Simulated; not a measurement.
# Zn6Se4Cl4: results and run times by method

Zn6Se4Cl4 has 14 atoms, and is taken here with a charge of +1 and with spin multiplicity 2. A run at the PBE0-D4/def2-TZVP level (628 basis functions) needed 21 s, on one NVIDIA H100 GPU and 2 threads of an AMD EPYC 7R13 (Zen 3). Every run below took under a minute.

Neighbour distances: Zn–Se 2.37 to 2.65 Å, Zn–Zn 2.67 to 3.04 Å, Zn–Cl 2.13 to 2.39 Å. Single points, run with an electronic-structure code. Settings: def2-TZVP (628 functions); unrestricted; no search from other starts; density fitting. Each one ran with one NVIDIA H100 GPU and 2 threads of an AMD EPYC 7R13 (Zen 3).

| Method | Energy (hartree) | Wall time | Notes |
| --- | --- | --- | --- |
| PBE-D4 | −22120.03678 | 13 s | started from an earlier run |
| PBE0-D4 | −22120.58597 | 21 s |  |
| r²SCANh-D4 | −22123.45335 | 25 s | started from an earlier run |

No ratio to PBE-D4 is drawn for PBE0-D4 or r²SCANh-D4, because of different settings or a start from an earlier run.

The PBE0-D4 run was launched with `dft run in.yaml --threads 2 --pin off --events-out ev --progress --plain --max-ram 22528MiB --backend cuda --devices 0, --max-vram 18GiB`.

Each time is the wall time of a single run on a host shared with other jobs, which makes it rough. Other jobs may have used the GPU too. The times of the program are those of a development build of December 2026. Results belong to these settings; their convergence is not shown here.
